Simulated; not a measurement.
The cost of calculations on Sc3TlC

The system is a crystal of composition Sc3TlC. A relaxation of cell and atoms at the r²SCAN level (5 atoms, 8×8×8 k mesh) needed 63 s, on 1 thread of an Arm Neoverse V1.

Starting cell: 5 atoms, space group Pm-3m, edges of 4.544 Å, angles of 90°, 18.77 Å³ per atom. Relaxations of cell and atoms, computed with an electronic-structure code. Settings: an 8×8×8 k mesh; no spin polarisation.

Method  Basis        Relaxed volume (Å³/atom)  Gap (eV)  Wall time  Hardware
PBE     PAW, 420 eV  18.87                     none      8.4 s      1 thread, AMD EPYC 9R45 (Zen 5)
r²SCAN  PAW, 500 eV  18.67                     none      63 s       1 thread, Arm Neoverse V1

No ratio is drawn from the two times, since the runs differ in hardware and settings.

The r²SCAN run was launched with:
    dft run input.yaml --threads 1 --pin off --max-ram 2560MiB --backend cpu --events-out ev --progress --plain --runs-dir out

Times are wall-clock times, each measured once on a shared host, where other jobs can slow it. The program was a development build of December 2026, and later builds may differ in speed. The results hold for the settings shown, and need not be converged.
